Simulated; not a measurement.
How long does CCSD(T) take for CH8FNSi2?

CH8FNSi2 (SMILES C[SiH](F)[SiH2]N) has 13 atoms, and is taken here as neutral and with spin multiplicity 1. A run at the CCSD(T)/def2-TZVPP level (289 basis functions) finished in 4.4 min, on 4 threads of an Arm Neoverse V1. Every run below took under five minutes.

Neighbour distances include: Si–Si 2.35 Å, Si–F 1.61 Å, Si–N 1.73 Å, Si–C 1.86 Å. Single points, computed with an electronic-structure code. Each one ran with 4 threads of an Arm Neoverse V1.

Method     Basis                       Energy (hartree)  Correlation energy (hartree)  HOMO–LUMO gap (eV)  Dipole (D)  Wall time  Notes
PBE-D4     def2-TZVPP (289 functions)  −776.18315        –                             4.70                2.70        3.3 s      also forces
r²SCAN-D4  def2-TZVPP (289 functions)  −776.55487        –                             5.33                2.74        6.0 s      also forces
PBE0-D4    def2-TZVPP (289 functions)  −776.25530        –                             6.85                –           3.8 s
ωB97M-V    def2-TZVPP (289 functions)  −776.58043        –                             10.68               2.71        14 s       also forces
ωB97X-V    def2-TZVPP (289 functions)  −776.55083        –                             11.20               –           9.5 s
B2PLYP     def2-TZVPP (289 functions)  −776.32474        –                             –                   –           7.0 s      13 frozen orbitals
MP2        def2-QZVPP (551 functions)  −775.47814        −0.95953                      –                   –           28 s       13 frozen orbitals
CCSD(T)    def2-TZVPP (289 functions)  −775.46495        −0.97438                      –                   –           4.4 min    13 frozen orbitals

With matching settings and hardware, r²SCAN-D4/def2-TZVPP took about 1.8 times as long as PBE-D4/def2-TZVPP, and ωB97M-V/def2-TZVPP about 4.2 times. No ratio to PBE-D4/def2-TZVPP is drawn for the other higher levels, since the runs differ in settings.

The CCSD(T)/def2-TZVPP run was launched with:
    dft run in.yaml --threads 4 --pin off --events-out ev --progress --plain --max-ram 10444MiB

Times are wall-clock times, each measured once on a shared host, where other jobs can slow it. The times of the program are those of a development build of December 2026. Unless noted, its times include a search for a lower state from other starts. Results belong to these settings; their convergence is not shown here.
